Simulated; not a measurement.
# SeSO: results and run times by method

SeSO (SMILES S=[O+][Se-]) has 3 atoms, and is taken here as neutral and with spin multiplicity 1. A run at the r²SCAN-D4/def2-SVP level (64 basis functions) took 1.7 s, on 1 thread of an Arm Neoverse V1.

Neighbour distances: Se–O 1.81 Å, S–O 1.57 Å. Single points, run with an electronic-structure code. Hardware for each run: 1 thread of an Arm Neoverse V1.

| Method | Basis | Energy (hartree) | Wall time | Notes |
| --- | --- | --- | --- | --- |
| r²SCAN-D4 | def2-SVP (64 functions) | −2874.30690 | 1.7 s | no search from other starts |
| HF | STO-3G (32 functions) | −2840.42154 | 0.34 s |  |

No cost ratio is given, since the runs differ in settings.

The r²SCAN-D4/def2-SVP run was launched with `dft run input.yaml --threads 1 --pin off --max-ram 2610MiB --events-out events.jsonl --progress --plain --runs-dir runs`.

Times are wall-clock times, each measured once on a host shared with other jobs, which makes it rough. The program was a development build of December 2026, and later builds may differ in speed. Unless noted, its times include a search for a lower state from other starts. Results belong to these settings; their convergence is not shown here.
